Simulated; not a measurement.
# The cost of calculations on Ge2H4Cl2

Ge2H4Cl2 has 8 atoms, and is taken here with a charge of +1 and with spin multiplicity 2. A run at the B3LYP5/cc-pVTZ-DK level (210 basis functions) needed 38 s, on 4 threads of an Arm Neoverse V2. Every run below took under five minutes.

Neighbour distances: Ge–Ge 2.46 Å, Ge–Cl 2.09 to 2.12 Å, Ge–H 1.48 to 1.55 Å. The geometry need not be a minimum. Single point with forces, run with an electronic-structure code. Settings: cc-pVTZ-DK (210 functions); unrestricted. B3LYP5 took 38 s on 4 threads of an Arm Neoverse V2. Result: energy −5122.77422 hartree.

Another geometry was used too. Neighbour distances: Ge–Ge 2.54 Å, Ge–Cl 2.16 to 2.52 Å, Ge–H 1.20 to 1.63 Å. The geometry need not be a minimum. Single point with forces, run with an electronic-structure code. Settings: ANO-RCC-VTZP (210 functions); restricted open-shell. r²SCAN took 4.4 min on 4 threads of an Arm Neoverse V2. Result: energy −5122.87723 hartree.

The B3LYP5/cc-pVTZ-DK run was launched with `dft run in.yaml --threads 4 --pin off --events-out ev --progress --plain --max-ram 10444MiB`.

Times are wall-clock times, each measured once on a host shared with other jobs, which makes it rough. The program was a development build of December 2026, and later builds may differ in speed. Unless noted, its times include a search for a lower state from other starts. Results belong to these settings; their convergence is not shown here.
